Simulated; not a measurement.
B2NHOF at 11 levels of theory: results, times and hardware

B2NHOF has 6 atoms, and is taken here as neutral and with spin multiplicity 2. A run at the CCSD(T)/def2-SVP level (75 basis functions) took 15 s, on 1 thread of an Arm Neoverse V1.

Neighbour distances: B–F 1.31 Å, B–O 1.21 Å, B–N 1.40 to 1.41 Å, N–H 1.02 Å. Single points, run with an electronic-structure code. Settings: def2-SVP (75 functions); unrestricted. Hardware for each run: 1 thread of an Arm Neoverse V1.

Method     Energy (hartree)  Correlation energy (hartree)  Wall time  Notes
PBE        −279.69613        –                             2.4 s
SVWN5      −277.85648        –                             1.1 s
r²SCAN     −279.86875        –                             4.8 s
HF         −278.60888        –                             0.77 s
B3LYP      −280.01578        –                             3.0 s
CAM-B3LYP  −279.90774        –                             3.6 s
ωB97M-V    −279.92744        –                             12 s
B2PLYP     −279.76931        –                             3.9 s      5 frozen orbitals
MP2        −279.26876        −0.65989                      0.87 s     5 frozen orbitals
RPA@PBE    −279.56162        −0.99814                      3.9 s      5 frozen orbitals
CCSD(T)    −279.30290        −0.69402                      15 s       5 frozen orbitals

No ratio to PBE is drawn for the higher levels, because of different settings or searches for a lower state. MP2 gives 95 % of the correlation energy of CCSD(T).

The CCSD(T) run was launched with:
    dft run run.yaml --threads 1 --pin off --max-ram 3480MiB --events-out events.jsonl --progress --plain --runs-dir runs

Each time is the wall time of a single run on a host shared with other jobs, which makes it rough. The times of the program are those of a development build of December 2026. Unless noted, its times include a search for a lower state from other starts. Results belong to these settings; their convergence is not shown here.
